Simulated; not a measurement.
# C4H6BFSi: results and run times by method

C4H6BFSi (SMILES FB1C=CC=C1[SiH3]) has 13 atoms, and is taken here as neutral and with spin multiplicity 1. A run at the CCSD(T)/def2-SVP level (132 basis functions) finished in 14 s, on 2 threads of an Intel Xeon 6975P-C (Granite Rapids).

Neighbour distances include: Si–C 1.86 Å, B–F 1.32 Å, C–C 1.35 to 1.51 Å, B–C 1.58 to 1.59 Å. Single points, run with an electronic-structure code. Hardware for each run: 2 threads of an Intel Xeon 6975P-C (Granite Rapids).

| Method | Basis | Energy (hartree) | Correlation energy (hartree) | Wall time | Notes |
| --- | --- | --- | --- | --- | --- |
| MP2 | def2-TZVPP (312 functions) | −569.24596 | −1.08135 | 11 s | 11 frozen orbitals |
| CCSD(T) | def2-SVP (132 functions) | −568.70434 | −0.96195 | 14 s | 11 frozen orbitals |

No ratio is drawn from the two times, since the runs differ in settings.

Another geometry was used too. Neighbour distances include: Si–C 1.87 Å, B–F 1.31 Å, C–C 1.34 to 1.48 Å, B–C 1.58 to 1.59 Å. Single point, computed with an electronic-structure code. Settings: def2-SVP (132 functions); no search from other starts. r²SCAN-D4 took 1.5 s on 2 threads of an Intel Xeon 6975P-C (Granite Rapids). Result: energy −569.74878 hartree, HOMO–LUMO gap 2.38 eV.

The CCSD(T)/def2-SVP run was launched with `dft run input.yaml --threads 2 --pin off --max-ram 5220MiB --events-out events.jsonl --progress --plain --runs-dir runs`.

Times are wall-clock times, each measured once on a host shared with other jobs, which makes it rough. The times of the program are those of a development build of December 2026. Unless noted, its times include a search for a lower state from other starts. The results hold for the settings shown, and need not be converged.
